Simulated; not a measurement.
# How long does CCSD(T) take for CH3FOSi?

CH3FOSi has 7 atoms, and is taken here with a charge of +1 and with spin multiplicity 2. A run at the CCSD(T)/def2-TZVPP level (177 basis functions) took 7.0 min, on 2 threads of an AMD EPYC 7B13 (Zen 3).

Neighbour distances include: Si–F 1.60 Å, Si–C 1.92 Å, C–O 1.21 Å, Si–H 1.48 Å. Single points, computed with an electronic-structure code. Settings: unrestricted. Each one ran with 2 threads of an AMD EPYC 7B13 (Zen 3).

| Method | Basis | Energy (hartree) | Correlation energy (hartree) | Wall time | Notes |
| --- | --- | --- | --- | --- | --- |
| PBE-D4 | def2-TZVPP (177 functions) | −503.87628 | – | 2.9 s |  |
| r²SCAN-D4 | def2-TZVPP (177 functions) | −504.11824 | – | 6.5 s |  |
| B3LYP-D4 | def2-TZVPP (177 functions) | −504.27029 | – | 3.4 s |  |
| PBE0-D4 | def2-TZVPP (177 functions) | −503.89538 | – | 3.7 s |  |
| ωB97M-V | def2-TZVPP (177 functions) | −504.15444 | – | 11 s |  |
| B2PLYP | def2-TZVPP (177 functions) | −503.98606 | – | 6.0 s | 8 frozen orbitals |
| MP2 | def2-QZVPP (331 functions) | −503.43926 | −0.75409 | 26 s | 8 frozen orbitals |
| CCSD(T) | def2-TZVPP (177 functions) | −503.43083 | −0.76509 | 7.0 min | 8 frozen orbitals |

No ratio to PBE-D4/def2-TZVPP is drawn for the higher levels, because of different settings or searches for a lower state.

The CCSD(T)/def2-TZVPP run was launched with `dft run in.yaml --threads 2 --pin off --events-out ev --progress --plain --max-ram 4352MiB`.

Each time is the wall time of a single run on a host shared with other jobs, which makes it rough. The program was a development build of December 2026, and later builds may differ in speed. Unless noted, its times include a search for a lower state from other starts. Results belong to these settings; their convergence is not shown here.
